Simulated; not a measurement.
LiGaHOCl: results and run times by method

LiGaHOCl has 5 atoms, and is taken here as neutral and with spin multiplicity 1. A run at the CCSD(T)/def2-TZVPP level (154 basis functions) finished in 15 s, on 2 threads of an Intel Xeon 6975P-C (Granite Rapids). Every run below took under a minute.

Neighbour distances include: Ga–Cl 2.31 Å, Ga–O 1.71 Å, Li–Ga 2.58 Å, Li–Cl 2.38 Å. Single points, run with an electronic-structure code. Settings: def2-TZVPP (154 functions). Each run used 2 threads of an Intel Xeon 6975P-C (Granite Rapids).

Method     Energy (hartree)  Correlation energy (hartree)  HOMO–LUMO gap (eV)  Wall time  Notes
PBE-D4     −2468.00210       –                             –                   1.1 s
r²SCAN-D4  −2468.50060       –                             –                   2.2 s
B3LYP-D4   −2468.65868       –                             –                   1.8 s
PBE0-D4    −2468.07537       –                             6.66                1.6 s
ωB97M-V    −2468.42415       –                             –                   4.6 s
CCSD(T)    −2466.56040       −0.74689                      –                   15 s       15 frozen orbitals

At the same numerical settings on the same kind of machine, r²SCAN-D4 took about 2.1 times as long as PBE-D4, ωB97M-V about 4.4 times and CCSD(T) about 14 times.

The CCSD(T) run was launched with:
    dft run in.yaml --threads 2 --pin off --events-out ev --progress --plain --max-ram 4352MiB

Each time is the wall time of a single run on a host shared with other jobs, which makes it rough. The program was a development build of December 2026, and later builds may differ in speed. Unless noted, its times include a search for a lower state from other starts. Results belong to these settings; their convergence is not shown here.
